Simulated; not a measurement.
# How long does CCSD(T) take for C4H9GaO?

C4H9GaO (SMILES C=C[CH](O)[GaH][CH3]) has 15 atoms, and is taken here as neutral and with spin multiplicity 1. A run at the CCSD(T)/def2-SVP level (147 basis functions) needed 3.4 min, on 2 threads of an AMD EPYC (Zen 3). Every run below took under five minutes.

Neighbour distances include: Ga–C 1.98 to 2.04 Å, C–O 1.42 Å, C–C 1.35 to 1.48 Å, Ga–H 1.57 Å. Single points, computed with an electronic-structure code. Each one ran with 2 threads of an AMD EPYC (Zen 3).

| Method | Basis | Energy (hartree) | Correlation energy (hartree) | Wall time | Notes |
| --- | --- | --- | --- | --- | --- |
| MP2 | def2-TZVPP (329 functions) | −2156.01283 | −1.15376 | 66 s | 14 frozen orbitals |
| CCSD(T) | def2-SVP (147 functions) | −2155.38571 | −1.04145 | 3.4 min | 14 frozen orbitals |

No ratio is drawn from the two times, since the runs differ in settings.

The CCSD(T)/def2-SVP run was launched with `dft run input.yaml --threads 2 --pin off --max-ram 5220MiB --events-out events.jsonl --progress --plain --runs-dir runs`.

Each time is the wall time of a single run on a host shared with other jobs, which makes it rough. The times of the program are those of a development build of December 2026. Unless noted, its times include a search for a lower state from other starts. Results belong to these settings; their convergence is not shown here.
